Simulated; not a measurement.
# What HF and r²SCAN cost for GaAlN2H2

GaAlN2H2 has 6 atoms, and is taken here as neutral and with spin multiplicity 1. A run at the r²SCAN-D4/def2-SVP level (88 basis functions) took 0.97 s, on 2 threads of an Intel Xeon Platinum 8375C (Ice Lake). Every run below took under ten seconds.

Neighbour distances: Ga–N 1.98 Å, Al–N 1.70 to 1.81 Å, N–H 1.02 to 1.03 Å. Single points, run with an electronic-structure code. Each one ran with 2 threads of an Intel Xeon Platinum 8375C (Ice Lake).
- r²SCAN-D4 (def2-SVP, 88 functions; no search from other starts): 0.97 s; energy −2277.47760 hartree, HOMO–LUMO gap 2.42 eV
- HF (STO-3G, 39 functions): 0.70 s; energy −2248.41071 hartree

No cost ratio is given, since the runs differ in settings.

The r²SCAN-D4/def2-SVP run was launched with `dft run input.yaml --threads 2 --pin off --max-ram 4350MiB --events-out events.jsonl --progress --plain --runs-dir runs`.

Each time is the wall time of a single run on a host shared with other jobs, which makes it rough. The program was a development build of December 2026, and later builds may differ in speed. Unless noted, its times include a search for a lower state from other starts. The results hold for the settings shown, and need not be converged.
